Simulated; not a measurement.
# How long does CCSD(T) take for InBNH5?

InBNH5 has 8 atoms, and is taken here as neutral and with spin multiplicity 1. A run at the CCSD(T)/def2-TZVPP level (182 basis functions) finished in 69 s, on 2 threads of an Arm Neoverse V1. Every run below took under five minutes.

Neighbour distances include: In–N 1.91 Å, In–B 2.32 Å, In–H 1.97 to 1.99 Å, N–H 1.03 Å. Single points, run with an electronic-structure code. Settings: def2-TZVPP (182 functions); core potential. Each run used 2 threads of an Arm Neoverse V1.

| Method | Energy (hartree) | Correlation energy (hartree) | HOMO–LUMO gap (eV) | Wall time | Notes |
| --- | --- | --- | --- | --- | --- |
| PBE-D4 | −272.58355 | – | – | 2.0 s |  |
| r²SCAN-D4 | −272.70997 | – | – | 4.1 s |  |
| B3LYP-D4 | −272.77051 | – | – | 2.5 s |  |
| PBE0-D4 | −272.58166 | – | 4.47 | 2.7 s |  |
| ωB97M-V | −272.57603 | – | – | 9.5 s |  |
| CCSD(T) | −271.85905 | −0.70204 | – | 69 s | 6 frozen orbitals |

On like hardware and at like settings, r²SCAN-D4 took about 2.1 times as long as PBE-D4, ωB97M-V about 4.8 times and CCSD(T) about 34 times.

The CCSD(T) run was launched with `dft run in.yaml --threads 2 --pin off --events-out ev --progress --plain --max-ram 4352MiB`.

Times are wall-clock times, each measured once on a host shared with other jobs, which makes it rough. The program was a development build of December 2026, and later builds may differ in speed. Unless noted, its times include a search for a lower state from other starts. Results belong to these settings; their convergence is not shown here.
